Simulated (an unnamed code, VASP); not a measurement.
How long does r²SCAN take for Ba3Zr2O7?

The system is a slab of composition Ba3Zr2O7. A relaxation of the atoms at the r²SCAN level (12 atoms, 6×6×1 k mesh) needed 51 s in the unnamed code, on 4 threads of an Intel Xeon Platinum 8488C (Sapphire Rapids).

Starting cell: 12 atoms, edges of 4.205, 4.205 and 22.410 Å, angles of 90°. Relaxation of the atoms, computed with the unnamed code. Further output: fields on a grid. Settings: plane waves to 500 eV with PAW (an earlier set); a 6×6×1 k mesh; no spin polarisation. r²SCAN took 51 s on 4 threads of an Intel Xeon Platinum 8488C (Sapphire Rapids). Result: gap 3.47 eV.

Another structure of this composition: 12 atoms, edges of 4.200, 4.200 and 22.400 Å, angles of 90°. Single point with forces and stress, computed with VASP 6.6.1. Settings: plane waves to 520 eV with PAW (Ba_sv, O, Zr_sv); a 6×6×1 k mesh; no spin polarisation; PBE with 1 MPI rank on an AMD EPYC (Zen 5). Result: gap 2.89 eV, largest force 0.134 eV/Å.

The r²SCAN run was launched with:
    dft run input.yaml --threads 4 --pin off --max-ram 10240MiB --backend cpu --events-out ev --progress --plain --runs-dir out

Each time is the wall time of a single run on a shared host, where other jobs can slow it. The times of the unnamed code are those of a development build of December 2026. Gaps lie between the cell's highest filled and lowest empty level on the k mesh. The results hold for the settings shown, and need not be converged.
